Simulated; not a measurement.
# What PBE and RPA@PBE cost for C3H3CuO

C3H3CuO has 8 atoms, and is taken here as neutral and with spin multiplicity 3, which need not be its ground state. A run at the RPA@PBE/def2-TZVP level (187 basis functions) took 5.5 s, on 4 threads of an Arm Neoverse V2, building on an earlier run. Every run below took under ten seconds.

Neighbour distances: Cu–C 1.80 to 2.09 Å, C–O 1.15 Å, C–C 1.40 Å, C–H 1.09 to 1.10 Å. Single points, computed with an electronic-structure code. Settings: def2-TZVP (187 functions); unrestricted; no search from other starts; started from an earlier run. Each run used 4 threads of an Arm Neoverse V2.

| Method | Energy (hartree) | Correlation energy (hartree) | Wall time | Notes |
| --- | --- | --- | --- | --- |
| BLYP-D4 | −1831.91213 | – | 3.4 s |  |
| PBE-D4 | −1831.39016 | – | 2.9 s |  |
| r²SCAN-D4 | −1831.74127 | – | 7.0 s |  |
| B3LYP-D4 | −1831.90022 | – | 5.5 s |  |
| HSE06-D4 | −1831.35957 | – | 5.5 s |  |
| PBE0-D4 | −1831.37251 | – | 5.0 s |  |
| PBE-QIDH | −1831.04574 | – | 6.5 s | 13 frozen orbitals |
| MP2 | −1830.24286 | −1.15622 | 3.3 s | 13 frozen orbitals |
| RPA@PBE | −1830.64434 | −1.65932 | 5.5 s | 13 frozen orbitals |

No ratio to PBE-D4 is drawn for the higher levels, because of a start from an earlier run.

The RPA@PBE run was launched with `dft run in.yaml --threads 4 --pin off --events-out ev --progress --plain --max-ram 3916MiB`.

Each time is the wall time of a single run on a host shared with other jobs, which makes it rough. The program was a development build of December 2026, and later builds may differ in speed. The results hold for the settings shown, and need not be converged.
